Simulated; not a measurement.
# The cost of calculations on Pb31CSe32

The system is a supercell of composition Pb31CSe32 with a charge of +2 per cell. A run at the HSE06 level (64 atoms, 1×1×1 shifted k mesh) took 55 s, on one NVIDIA GB200 GPU and 8 threads of an Arm Neoverse V2.

Cell: 64 atoms, edges of 12.200 Å, angles of 90°, 28.37 Å³ per atom. Single points with forces, populations and analysis of states, run with an electronic-structure code. Settings: a 1×1×1 shifted k mesh; no spin polarisation; symmetry off. Each run used one NVIDIA GB200 GPU and 8 threads of an Arm Neoverse V2.
- r²SCAN (plane waves to 500 eV with PAW): 6.9 s; gap 0.92 eV, largest force 0.097 eV/Å
- HSE06 (plane waves to 420 eV with PAW): 55 s; gap 1.31 eV, largest force 0.316 eV/Å

No ratio is drawn from the two times, since the runs differ in settings.

The HSE06 run was launched with `dft run in.yaml --threads 8 --pin off --max-ram 118750MiB --runs-dir r --events-out ev --progress --plain --backend cuda --devices 0, --max-vram 170GiB`.

Times are wall-clock times, each measured once on a shared host, where other jobs can slow it. Other jobs may have used the GPU too. The times of the program are those of a development build of December 2026. Gaps lie between the cell's highest filled and lowest empty level on the k mesh. The results hold for the settings shown, and need not be converged.
